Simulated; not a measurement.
Timings for Si4: PBE, CCSD(T) and more

Si4 has 4 atoms, and is taken here as neutral and with spin multiplicity 5, which need not be its ground state. A run at the CCSD(T)/def2-TZVPP level (168 basis functions) took 38 s, on 2 threads of an Arm Neoverse V1, building on an earlier run. Every run below took under a minute.

Neighbour distances: Si–Si 2.30 to 2.49 Å. Single points, computed with an electronic-structure code. Settings: unrestricted; no search from other starts; started from an earlier run. Each one ran with 2 threads of an Arm Neoverse V1.

Method     Basis                       Energy (hartree)  Correlation energy (hartree)  Wall time  Notes
LDA        def2-TZVP (148 functions)   −1153.23466       –                             2.0 s
PBE-D4     def2-TZVP (148 functions)   −1157.26399       –                             4.1 s
B97M-V     def2-TZVP (148 functions)   −1157.53411       –                             19 s
r²SCAN-D4  def2-TZVP (148 functions)   −1157.72614       –                             12 s
HF         STO-3G (36 functions)       −1142.13889       –                             0.30 s
HSE06-D4   def2-TZVP (148 functions)   −1157.32595       –                             6.5 s
PBE0-D4    def2-TZVP (148 functions)   −1157.35041       –                             8.5 s
ωB97M-V    def2-TZVP (148 functions)   −1157.73014       –                             55 s
PBE-QIDH   def2-TZVP (148 functions)   −1156.97700       –                             12 s       20 frozen orbitals
MP2        def2-TZVP (148 functions)   −1155.94285       −0.37701                      7.5 s      20 frozen orbitals
RPA@PBE    def2-TZVP (148 functions)   −1156.21220       −0.70145                      6.5 s      20 frozen orbitals
CCSD(T)    def2-TZVPP (168 functions)  −1156.02396       −0.45790                      38 s       20 frozen orbitals

No ratio to PBE-D4/def2-TZVP is drawn for the higher levels, because of different settings or a start from an earlier run. ⟨S²⟩ of the unrestricted determinant reaches 6.32, against 6.00 for a pure spin state. The T1 diagnostic reaches 0.069, so coupled cluster is less dependable here than usual.

The CCSD(T)/def2-TZVPP run was launched with:
    dft run in.yaml --threads 2 --pin off --events-out ev --progress --plain --max-ram 4352MiB

Each time is the wall time of a single run on a host shared with other jobs, which makes it rough. The program was a development build of December 2026, and later builds may differ in speed. Results belong to these settings; their convergence is not shown here.
